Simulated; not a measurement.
# The cost of calculations on Be6O6

Be6O6 has 12 atoms, and is taken here as neutral and with spin multiplicity 1. A run at the CCSD(T)/def2-SVP level (138 basis functions) took 76 s, on 4 threads of an Arm Neoverse V1, building on an earlier run. Every run below took under five minutes.

Neighbour distances: Be–O 1.43 Å. Single points, computed with an electronic-structure code. Settings: no search from other starts. Each run used 4 threads of an Arm Neoverse V1.

| Method | Basis | Energy (hartree) | Correlation energy (hartree) | HOMO–LUMO gap (eV) | Wall time | Notes |
| --- | --- | --- | --- | --- | --- | --- |
| BLYP-D4 | def2-TZVP (300 functions) | −540.76852 | – | 5.05 | 6.0 s | started from an earlier run |
| PBE-D4 | def2-TZVP (300 functions) | −540.14786 | – | 5.11 | 5.5 s | started from an earlier run; also forces |
| r²SCAN-D4 | def2-TZVP (300 functions) | −540.53789 | – | 5.85 | 8.0 s | started from an earlier run |
| HF | STO-3G (60 functions) | −530.67041 | – | 15.55 | 0.55 s |  |
| B3LYP-D4 | def2-TZVP (300 functions) | −540.87883 | – | 6.83 | 10 s | started from an earlier run |
| BHLYP-D4 | def2-TZVP (300 functions) | −540.61031 | – | 9.36 | 8.5 s | started from an earlier run |
| PBE0-D4 | def2-TZVP (300 functions) | −540.16535 | – | 7.34 | 8.0 s | started from an earlier run |
| MP2 | def2-TZVP (300 functions) | −539.80290 | −1.79428 | – | 11 s | 6 frozen orbitals; started from an earlier run |
| CCSD(T) | def2-SVP (138 functions) | −538.61864 | −1.29277 | – | 76 s | 6 frozen orbitals; started from an earlier run |

No ratio to PBE-D4/def2-TZVP is drawn for the higher levels, since the runs differ in settings.

The CCSD(T)/def2-SVP run was launched with `dft run in.yaml --threads 4 --pin off --events-out ev --progress --plain --max-ram 4787MiB`.

Times are wall-clock times, each measured once on a shared host, where other jobs can slow it. The times of the program are those of a development build of December 2026. Results belong to these settings; their convergence is not shown here.
